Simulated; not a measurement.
# Timings for C5H9ClSi: r²SCAN, CCSD(T) and more

C5H9ClSi (SMILES [SiH3]C(Cl)=C1CCC1) has 16 atoms, and is taken here as neutral and with spin multiplicity 1. A run at the CCSD(T)/def2-SVP level (151 basis functions) needed 30 s, on 4 threads of an Arm Neoverse V2. Every run below took under a minute.

Neighbour distances include: C–Cl 1.77 Å, Si–C 1.87 Å, C–C 1.34 to 1.56 Å, Si–H 1.49 Å. Single points, computed with an electronic-structure code. Each one ran with 4 threads of an Arm Neoverse V2.

| Method | Basis | Energy (hartree) | Correlation energy (hartree) | Wall time | Notes |
| --- | --- | --- | --- | --- | --- |
| MP2 | def2-TZVPP (365 functions) | −944.18989 | −1.13767 | 11 s | 15 frozen orbitals |
| CCSD(T) | def2-SVP (151 functions) | −943.60632 | −1.02538 | 30 s | 15 frozen orbitals |

No ratio is drawn from the two times, since the runs differ in settings.

Another geometry was used too. Neighbour distances include: C–Cl 1.75 Å, Si–C 1.89 Å, C–C 1.32 to 1.54 Å, Si–H 1.46 Å. Single point, run with an electronic-structure code. Settings: def2-SVP (151 functions); no search from other starts. r²SCAN-D4 took 2.1 s on 4 threads of an Arm Neoverse V2. Result: energy −945.03495 hartree.

The CCSD(T)/def2-SVP run was launched with `dft run input.yaml --threads 4 --pin off --max-ram 7830MiB --events-out events.jsonl --progress --plain --runs-dir runs`.

Each time is the wall time of a single run on a host shared with other jobs, which makes it rough. The program was a development build of December 2026, and later builds may differ in speed. Unless noted, its times include a search for a lower state from other starts. Results belong to these settings; their convergence is not shown here.
